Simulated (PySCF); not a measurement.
# C2BrFO at 3 levels of theory: results, times and hardware

C2BrFO (SMILES O=C=C(F)Br) has 5 atoms, and is taken here as neutral and with spin multiplicity 1. An NMR calculation at the PBE0/pcSseg-1 level (109 basis functions) took 12 s in PySCF, on 1 thread of an Arm Neoverse N1.

Neighbour distances: C–Br 1.90 Å, C–F 1.34 Å, C–O 1.16 Å, C–C 1.30 Å. NMR calculations, computed with PySCF 2.14.0 (with in-house routines). Settings: density fitting.
- KT3 (pcSseg-2, 207 functions): 20 s on 1 thread of an Intel Xeon Platinum 8488C (Sapphire Rapids); mean C shielding −7.5 ppm, HOMO–LUMO gap 1.98 eV
- CAM-B3LYP (cc-pVDZ, 83 functions): 5.4 s on 1 thread of an Intel Xeon Platinum 8488C (Sapphire Rapids); mean C shielding 12.4 ppm, HOMO–LUMO gap 6.74 eV
- PBE0 (pcSseg-1, 109 functions; also field gradients and a triplet excitation): 12 s on 1 thread of an Arm Neoverse N1; mean C shielding −9.2 ppm, HOMO–LUMO gap 4.16 eV

No ratio to KT3/pcSseg-2 is drawn for CAM-B3LYP/cc-pVDZ or PBE0/pcSseg-1, since the runs differ in hardware or settings.

Each time is the wall time of a single run on a host shared with other jobs, which makes it rough. The results hold for the settings shown, and need not be converged.
